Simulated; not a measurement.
# What r²SCAN and CCSD(T) cost for CH3B2FO

CH3B2FO (SMILES CB(F)B=O) has 8 atoms, and is taken here as neutral and with spin multiplicity 1. A run at the CCSD(T)/def2-SVP level (85 basis functions) finished in 5.7 s, on 1 thread of an Arm Neoverse V2. Every run below took under ten seconds.

Neighbour distances include: B–F 1.33 Å, B–O 1.21 Å, B–C 1.55 Å, B–B 1.71 Å. Single points, run with an electronic-structure code. Hardware for each run: 1 thread of an Arm Neoverse V2.
- MP2 (def2-TZVPP, 197 functions; 5 frozen orbitals): 4.2 s; energy −264.34162 hartree, correlation energy −0.83531 hartree
- CCSD(T) (def2-SVP, 85 functions; 5 frozen orbitals): 5.7 s; energy −263.90604 hartree, correlation energy −0.71334 hartree

No ratio is drawn from the two times, since the runs differ in settings.

Another geometry was used too. Neighbour distances include: B–F 1.33 Å, B–O 1.19 Å, B–C 1.58 Å, B–B 1.66 Å. Single point, run with an electronic-structure code. Settings: def2-SVP (85 functions); no search from other starts. r²SCAN-D4 took 1.6 s on 1 thread of an Arm Neoverse V2. Result: energy −264.44232 hartree.

The CCSD(T)/def2-SVP run was launched with `dft run input.yaml --threads 1 --pin off --max-ram 2610MiB --events-out events.jsonl --progress --plain --runs-dir runs`.

Each time is the wall time of a single run on a host shared with other jobs, which makes it rough. The times of the program are those of a development build of December 2026. Unless noted, its times include a search for a lower state from other starts. Results belong to these settings; their convergence is not shown here.
